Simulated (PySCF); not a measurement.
# Timings for C5H7FO3: PW91 and PBE0

C5H7FO3 (SMILES COC1(F)OC(C)C1=O) has 16 atoms, and is taken here as neutral and with spin multiplicity 1. An NMR calculation at the PBE0/pcSseg-1 level (188 basis functions) finished in 30 s in PySCF, on 1 thread of an Arm Neoverse V2. Every run below took under a minute.

Neighbour distances: C–F 1.38 Å, C–O 1.19 to 1.45 Å, C–C 1.52 to 1.55 Å, C–H 1.09 to 1.10 Å. NMR calculations with field gradients, computed with PySCF 2.14.0 (with in-house routines). Settings: pcSseg-1 (188 functions); density fitting. Each run used 1 thread of an Arm Neoverse V2.

| Method | Mean C shielding (ppm) | Mean H shielding (ppm) | HOMO–LUMO gap (eV) | Wall time | Notes |
| --- | --- | --- | --- | --- | --- |
| PW91 | 79.0 | 28.59 | 3.70 | 41 s | also a triplet excitation |
| PBE0 | 86.2 | 28.67 | 6.39 | 30 s |  |

No cost ratio is given, since the runs differ in settings.

Times are wall-clock times, each measured once on a shared host, where other jobs can slow it. The results hold for the settings shown, and need not be converged.
